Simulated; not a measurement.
The cost of calculations on CH3ClOSi2

CH3ClOSi2 has 8 atoms, and is taken here with a charge of +1 and with spin multiplicity 2. A run at the PBE0-DH/def2-SVPD level (142 basis functions) took 20 s, on 2 threads of an AMD EPYC 9R14 (Zen 4).

Neighbour distances include: Si–Cl 2.04 Å, Si–Si 2.67 Å, Si–C 1.92 to 1.95 Å, C–O 1.19 Å. Single point with forces, run with an electronic-structure code. Settings: def2-SVPD (142 functions); unrestricted. PBE0-DH (17 frozen orbitals) took 20 s on 2 threads of an AMD EPYC 9R14 (Zen 4). Result: energy −1152.97383 hartree.

Another geometry was used too. Neighbour distances: Si–Cl 2.11 Å, Si–C 1.78 to 2.10 Å, C–O 1.29 Å, Si–H 1.48 to 1.64 Å. The geometry need not be a minimum. Single point, run with an electronic-structure code. Settings: def2-TZVP (191 functions); unrestricted. PBEsol-D3(BJ)-ATM took 5.5 s on 2 threads of an AMD EPYC 9R14 (Zen 4). Result: energy −1151.26153 hartree.

The PBE0-DH/def2-SVPD run was launched with:
    dft run in.yaml --threads 2 --pin off --events-out ev --progress --plain --max-ram 4352MiB

Times are wall-clock times, each measured once on a shared host, where other jobs can slow it. The times of the program are those of a development build of December 2026. Unless noted, its times include a search for a lower state from other starts. Results belong to these settings; their convergence is not shown here.
